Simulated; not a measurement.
# What HF and r²SCAN cost for CH3ClSi3

CH3ClSi3 has 8 atoms, and is taken here as neutral and with spin multiplicity 1. A run at the r²SCAN-D4/def2-SVP level (101 basis functions) needed 2.1 s, on 2 threads of an Arm Neoverse V1. Every run below took under ten seconds.

Neighbour distances: Si–Cl 2.07 Å, Si–C 1.78 to 1.88 Å, Si–H 1.47 to 1.52 Å. Single points, computed with an electronic-structure code. Each run used 2 threads of an Arm Neoverse V1.
- r²SCAN-D4 (def2-SVP, 101 functions; no search from other starts): 2.1 s; energy −1367.96588 hartree
- HF (STO-3G, 44 functions): 0.22 s; energy −1350.45707 hartree

No cost ratio is given, since the runs differ in settings.

The r²SCAN-D4/def2-SVP run was launched with `dft run input.yaml --threads 2 --pin off --max-ram 4350MiB --events-out events.jsonl --progress --plain --runs-dir runs`.

Each time is the wall time of a single run on a shared host, where other jobs can slow it. The program was a development build of December 2026, and later builds may differ in speed. Unless noted, its times include a search for a lower state from other starts. The results hold for the settings shown, and need not be converged.
